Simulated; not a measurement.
# Timings for BN2H4Cl: PBE0 and B2GP-PLYP

BN2H4Cl has 8 atoms, and is taken here with a charge of −1 and with spin multiplicity 2. A run at the B2GP-PLYP/aug-cc-pVDZ level (132 basis functions) finished in 11 s, on 4 threads of an Arm Neoverse V2.

Neighbour distances: B–Cl 1.80 Å, B–N 1.41 Å, N–H 1.01 Å. Single point, computed with an electronic-structure code. Settings: def2-TZVPD (193 functions); unrestricted; no search from other starts. PBE0 took 9.6 s on 2 threads of an Arm Neoverse V2. Result: energy −596.83176 hartree.

Another geometry was used too. Neighbour distances: B–Cl 1.79 Å, B–N 1.40 Å, N–H 1.00 Å. Single point with forces, computed with an electronic-structure code. Settings: aug-cc-pVDZ (132 functions); unrestricted. B2GP-PLYP (8 frozen orbitals) took 11 s on 4 threads of an Arm Neoverse V2. Result: energy −596.75052 hartree.

The B2GP-PLYP/aug-cc-pVDZ run was launched with `dft run in.yaml --threads 4 --pin off --events-out ev --progress --plain --max-ram 10444MiB`.

Times are wall-clock times, each measured once on a shared host, where other jobs can slow it. The program was a development build of December 2026, and later builds may differ in speed. Unless noted, its times include a search for a lower state from other starts. The results hold for the settings shown, and need not be converged.
